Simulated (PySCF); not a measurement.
# What KT3 and PBE0 cost for C12H9F

C12H9F (SMILES Fc1ccccc1-c1ccccc1) has 22 atoms, and is taken here as neutral and with spin multiplicity 1. An NMR calculation at the PBE0/pcSseg-2 level (594 basis functions) took 81 s in PySCF, on 2 threads of an Intel Xeon Platinum 8259CL (Cascade Lake).

Neighbour distances: C–F 1.33 Å, C–C 1.39 to 1.48 Å, C–H 1.09 Å. NMR calculations, computed with PySCF 2.14.0 (with in-house routines). Settings: pcSseg-2 (594 functions); density fitting. Each one ran with 2 threads of an Intel Xeon Platinum 8259CL (Cascade Lake).

| Method | Mean C shielding (ppm) | Mean H shielding (ppm) | HOMO–LUMO gap (eV) | Wall time |
| --- | --- | --- | --- | --- |
| KT3 | 52.3 | 24.01 | 3.91 | 49 s |
| PBE0 | 43.6 | 23.59 | 5.60 | 81 s |

No cost ratio is given, since the runs differ in settings.

Times are wall-clock times, each measured once on a host shared with other jobs, which makes it rough. The results hold for the settings shown, and need not be converged.
